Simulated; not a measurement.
# AlGeSiH3 at 2 levels of theory: results, times and hardware

AlGeSiH3 (SMILES [AlH2][SiH]=[Ge]) has 6 atoms, and is taken here as neutral and with spin multiplicity 3, which need not be its ground state. A run at the r²SCAN-D4/def2-SVP level (83 basis functions) took 10 s, on 1 thread of an AMD EPYC (Zen 3). Every run below took under a minute.

Neighbour distances: Ge–Si 2.29 Å, Al–Si 2.43 Å, Si–H 1.54 Å, Al–H 1.57 to 1.59 Å. Single points, computed with an electronic-structure code. Settings: unrestricted. Each one ran with 1 thread of an AMD EPYC (Zen 3).
- r²SCAN-D4 (def2-SVP, 83 functions; no search from other starts): 10 s; energy −2610.13748 hartree
- HF (STO-3G, 39 functions): 8.1 s; energy −2577.96825 hartree

No ratio is drawn from the two times, since the runs differ in settings. A busy host probably lengthened the run of HF/STO-3G.

The r²SCAN-D4/def2-SVP run was launched with `dft run input.yaml --threads 1 --pin off --max-ram 2610MiB --events-out events.jsonl --progress --plain --runs-dir runs`.

Times are wall-clock times, each measured once on a host shared with other jobs, which makes it rough. The times of the program are those of a development build of December 2026. Unless noted, its times include a search for a lower state from other starts. Results belong to these settings; their convergence is not shown here.
